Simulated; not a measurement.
# Timings for HgF2: PBE, CCSD(T) and more

HgF2 has 3 atoms, and is taken here with a charge of +1 and with spin multiplicity 2. A run at the CCSD(T)/def2-TZVPP level (121 basis functions) took 21 s, on 4 threads of an Arm Neoverse V2, building on an earlier run. Every run below took under a minute.

Neighbour distances: Hg–F 1.94 Å. Single points, run with an electronic-structure code. Settings: unrestricted; no search from other starts; core potential; started from an earlier run. Hardware for each run: 4 threads of an Arm Neoverse V2.

| Method | Basis | Energy (hartree) | Correlation energy (hartree) | Wall time | Notes |
| --- | --- | --- | --- | --- | --- |
| PBE-D4 | def2-TZVP (105 functions) | −352.66031 | – | 3.0 s |  |
| r²SCAN-D4 | def2-TZVP (105 functions) | −352.78586 | – | 4.8 s |  |
| BHLYP-D4 | def2-TZVP (105 functions) | −352.56267 | – | 6.0 s |  |
| r²SCANh-D4 | def2-TZVP (105 functions) | −352.73992 | – | 5.5 s |  |
| ωB97X-V | def2-TZVP (105 functions) | −352.66575 | – | 18 s |  |
| B2PLYP | def2-TZVP (105 functions) | −352.46330 | – | 4.1 s | 2 frozen orbitals |
| MP2 | def2-TZVP (105 functions) | −351.90789 | −0.86975 | 1.0 s | 2 frozen orbitals |
| RPA@PBE | def2-TZVP (105 functions) | −352.28450 | −1.37522 | 4.7 s | 2 frozen orbitals |
| CCSD(T) | def2-TZVPP (121 functions) | −352.12789 | −1.08657 | 21 s | 2 frozen orbitals |

No ratio to PBE-D4/def2-TZVP is drawn for the higher levels, because of different settings or a start from an earlier run.

The CCSD(T)/def2-TZVPP run was launched with `dft run in.yaml --threads 4 --pin off --events-out ev --progress --plain --max-ram 3916MiB`.

Each time is the wall time of a single run on a shared host, where other jobs can slow it. The times of the program are those of a development build of December 2026. The results hold for the settings shown, and need not be converged.
